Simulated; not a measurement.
# Si2HCl: results and run times by method

Si2HCl has 4 atoms, and is taken here as neutral and with spin multiplicity 1. A run at the CCSD(T)/def2-TZVPP level (140 basis functions) took 10 s, on 2 threads of an Arm Neoverse V2. Every run below took under a minute.

Neighbour distances: Si–Cl 2.05 Å, Si–Si 2.21 Å, Si–H 1.49 Å. Single points, computed with an electronic-structure code. Settings: def2-TZVPP (140 functions). Each one ran with 2 threads of an Arm Neoverse V2.

| Method | Energy (hartree) | Correlation energy (hartree) | HOMO–LUMO gap (eV) | Wall time | Notes |
| --- | --- | --- | --- | --- | --- |
| PBE-D4 | −1039.28186 | – | – | 1.4 s |  |
| r²SCAN-D4 | −1039.66995 | – | – | 3.2 s |  |
| B3LYP-D4 | −1039.81991 | – | – | 1.9 s |  |
| PBE0-D4 | −1039.36538 | – | 2.09 | 2.1 s |  |
| ωB97M-V | −1039.69607 | – | – | 7.5 s |  |
| CCSD(T) | −1038.37410 | −0.45662 | – | 10 s | 15 frozen orbitals |

With matching settings and hardware, r²SCAN-D4 took about 2.4 times as long as PBE-D4, ωB97M-V about 5.6 times and CCSD(T) about 7.4 times.

The CCSD(T) run was launched with `dft run in.yaml --threads 2 --pin off --events-out ev --progress --plain --max-ram 4352MiB`.

Times are wall-clock times, each measured once on a host shared with other jobs, which makes it rough. The program was a development build of December 2026, and later builds may differ in speed. Unless noted, its times include a search for a lower state from other starts. The results hold for the settings shown, and need not be converged.
